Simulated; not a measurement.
# How long does r²SCAN take for LiRh3?

The system is a crystal of composition LiRh3. A relaxation of cell and atoms at the r²SCAN level (8 atoms, 8×8×8 k mesh) finished in 55 s, on 1 thread of an Intel Xeon 6975P-C (Granite Rapids).

Starting cell: 8 atoms, space group Pm-3n, edges of 4.764 Å, angles of 90°, 13.52 Å³ per atom. Relaxations of cell and atoms, run with an electronic-structure code. Settings: no spin polarisation. Hardware for each run: 1 thread of an Intel Xeon 6975P-C (Granite Rapids).
- PBE (plane waves to 420 eV with PAW; 4×4×4 mesh): 11 s; relaxed volume 13.85 Å³/atom, no gap
- r²SCAN (plane waves to 500 eV with PAW; 8×8×8 mesh): 55 s; relaxed volume 13.49 Å³/atom, no gap

No cost ratio is given, since the runs differ in settings.

The r²SCAN run was launched with `dft run input.yaml --threads 1 --pin off --max-ram 2560MiB --backend cpu --events-out ev --progress --plain --runs-dir out`.

Each time is the wall time of a single run on a shared host, where other jobs can slow it. The times of the program are those of a development build of December 2026. The results hold for the settings shown, and need not be converged.
